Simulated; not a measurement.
C6H3ClTi at 2 levels of theory: results, times and hardware

C6H3ClTi has 11 atoms, and is taken here as neutral and with spin multiplicity 3, which need not be its ground state. A run at the CCSD(T)/def2-SVP level (148 basis functions) finished in 9.0 min, on 2 threads of an Arm Neoverse V2. Every run below took under ten minutes.

Neighbour distances include: Ti–Cl 2.22 Å, Ti–C 1.95 to 2.17 Å, C–C 1.22 to 1.47 Å, Ti–H 1.69 Å. Single points, run with an electronic-structure code. Settings: unrestricted. Each one ran with 2 threads of an Arm Neoverse V2.

Method   Basis                       Energy (hartree)  Correlation energy (hartree)  Wall time  Notes
MP2      def2-TZVPP (334 functions)  −1538.19618       −1.42147                      2.5 min    16 frozen orbitals
CCSD(T)  def2-SVP (148 functions)    −1537.47597       −1.23526                      9.0 min    16 frozen orbitals

No ratio is drawn from the two times, since the runs differ in settings. ⟨S²⟩ of the unrestricted determinant reaches 2.30, against 2.00 for a pure spin state. The T1 diagnostic reaches 0.050, so coupled cluster is less dependable here than usual.

The CCSD(T)/def2-SVP run was launched with:
    dft run input.yaml --threads 2 --pin off --max-ram 6090MiB --events-out events.jsonl --progress --plain --runs-dir runs

Times are wall-clock times, each measured once on a shared host, where other jobs can slow it. The program was a development build of December 2026, and later builds may differ in speed. Unless noted, its times include a search for a lower state from other starts. Results belong to these settings; their convergence is not shown here.
